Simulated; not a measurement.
# C5H3: results and run times by method

C5H3 (SMILES C=C=C1[C-]=C1) has 8 atoms, and is taken here with a charge of −1 and with spin multiplicity 1. A run at the r²SCAN-D4/def2-SVPD level (124 basis functions) finished in 1.7 s, on 2 threads of an Arm Neoverse V2.

Neighbour distances: C–C 1.27 to 1.55 Å, C–H 1.08 to 1.09 Å. Single points, run with an electronic-structure code. Hardware for each run: 2 threads of an Arm Neoverse V2.
- r²SCAN-D4 (def2-SVPD, 124 functions; no search from other starts): 1.7 s; energy −191.91859 hartree
- HF (STO-3G, 28 functions): 0.08 s; energy −188.37722 hartree

No cost ratio is given, since the runs differ in settings.

The r²SCAN-D4/def2-SVPD run was launched with `dft run input.yaml --threads 2 --pin off --max-ram 4350MiB --events-out events.jsonl --progress --plain --runs-dir runs`.

Times are wall-clock times, each measured once on a host shared with other jobs, which makes it rough. The times of the program are those of a development build of December 2026. Unless noted, its times include a search for a lower state from other starts. The results hold for the settings shown, and need not be converged.
